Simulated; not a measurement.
# The cost of calculations on InSiH3OF

InSiH3OF has 7 atoms, and is taken here as neutral and with spin multiplicity 2. A run at the CCSD(T)/def2-SVP level (87 basis functions) needed 11 s, on 2 threads of an Intel Xeon 6975P-C (Granite Rapids). Every run below took under a minute.

Neighbour distances include: In–F 2.09 Å, In–O 2.56 Å, Si–O 1.67 Å, Si–H 1.50 Å. Single points, run with an electronic-structure code. Settings: unrestricted; core potential. Hardware for each run: 2 threads of an Intel Xeon 6975P-C (Granite Rapids).
- PBE0 (def2-TZVPD, 206 functions; also forces): 6.9 s; energy −656.34904 hartree, dipole 2.33 D
- MP2 (def2-TZVPP, 196 functions; 11 frozen orbitals): 8.4 s; energy −655.23549 hartree, correlation energy −0.88493 hartree
- CCSD(T) (def2-SVP, 87 functions; 11 frozen orbitals): 11 s; energy −654.59937 hartree, correlation energy −0.58353 hartree

No ratio to PBE0/def2-TZVPD is drawn for MP2/def2-TZVPP or CCSD(T)/def2-SVP, since the runs differ in settings.

Another geometry was used too. Neighbour distances include: In–F 2.14 Å, In–O 2.57 Å, Si–O 1.64 Å, Si–H 1.46 Å. Single point, run with an electronic-structure code. Settings: def2-SVP (87 functions); unrestricted; no search from other starts; core potential. r²SCAN-D4 took 1.4 s on 2 threads of an Intel Xeon 6975P-C (Granite Rapids). Result: energy −656.27266 hartree.

The CCSD(T)/def2-SVP run was launched with `dft run input.yaml --threads 2 --pin off --max-ram 4350MiB --events-out events.jsonl --progress --plain --runs-dir runs`.

Times are wall-clock times, each measured once on a host shared with other jobs, which makes it rough. The times of the program are those of a development build of December 2026. Unless noted, its times include a search for a lower state from other starts. Results belong to these settings; their convergence is not shown here.
